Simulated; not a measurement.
C3H10OSi: results and run times by method

C3H10OSi (SMILES CC(C)(O)[SiH3]) has 15 atoms, and is taken here as neutral and with spin multiplicity 3, which need not be its ground state. A run at the MP2/def2-TZVPP level (306 basis functions) needed 2.1 min, on 4 threads of an Intel Xeon Platinum 8488C (Sapphire Rapids).

Neighbour distances include: Si–C 1.91 Å, C–O 1.43 Å, C–C 1.52 Å, Si–H 1.49 Å. Single point with forces, computed with an electronic-structure code. Settings: def2-TZVPP (306 functions); unrestricted. MP2 (9 frozen orbitals) took 2.1 min on 4 threads of an Intel Xeon Platinum 8488C (Sapphire Rapids). Result: energy −483.91504 hartree, correlation energy −0.85549 hartree.

Another geometry was used too. Neighbour distances include: Si–C 1.71 Å, C–O 1.56 Å, C–C 1.79 to 1.80 Å, Si–H 1.44 to 1.60 Å. No bond of normal length joins C3H9OSi and H, which come within 1.38 Å. The geometry need not be a minimum. Single point with forces, run with an electronic-structure code. Settings: def2-mTZVPP (158 functions); unrestricted. r²SCAN0-D4 took 8.0 s on 4 threads of an Intel Xeon Platinum 8488C (Sapphire Rapids). Result: energy −484.22819 hartree, dipole 2.31 D.

The MP2/def2-TZVPP run was launched with:
    dft run in.yaml --threads 4 --pin off --events-out ev --progress --plain --max-ram 10444MiB

Each time is the wall time of a single run on a host shared with other jobs, which makes it rough. The program was a development build of December 2026, and later builds may differ in speed. Unless noted, its times include a search for a lower state from other starts. Results belong to these settings; their convergence is not shown here.
